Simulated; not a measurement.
# C3H11NSn at 2 levels of theory: results, times and hardware

C3H11NSn has 16 atoms, and is taken here as neutral and with spin multiplicity 1. A run at the r²SCAN-D4/def2-SVP level (137 basis functions) finished in 3.3 s, on 2 threads of an Arm Neoverse V1. Every run below took under ten seconds.

Neighbour distances include: C–N 1.42 to 1.45 Å, C–C 1.52 Å, Sn–H 1.81 to 1.82 Å, N–H 1.02 Å. No bond of normal length joins C3H9N and SnH2, which come within 2.44 Å. Single points, computed with an electronic-structure code. Hardware for each run: 2 threads of an Arm Neoverse V1.
- r²SCAN-D4 (def2-SVP, 137 functions; no search from other starts; core potential): 3.3 s; energy −389.77169 hartree
- HF (STO-3G, 58 functions): 0.62 s; energy −6135.55765 hartree

No cost ratio is given, since the runs differ in settings.

The r²SCAN-D4/def2-SVP run was launched with `dft run input.yaml --threads 2 --pin off --max-ram 4350MiB --events-out events.jsonl --progress --plain --runs-dir runs`.

Times are wall-clock times, each measured once on a shared host, where other jobs can slow it. The times of the program are those of a development build of December 2026. Unless noted, its times include a search for a lower state from other starts. The results hold for the settings shown, and need not be converged.
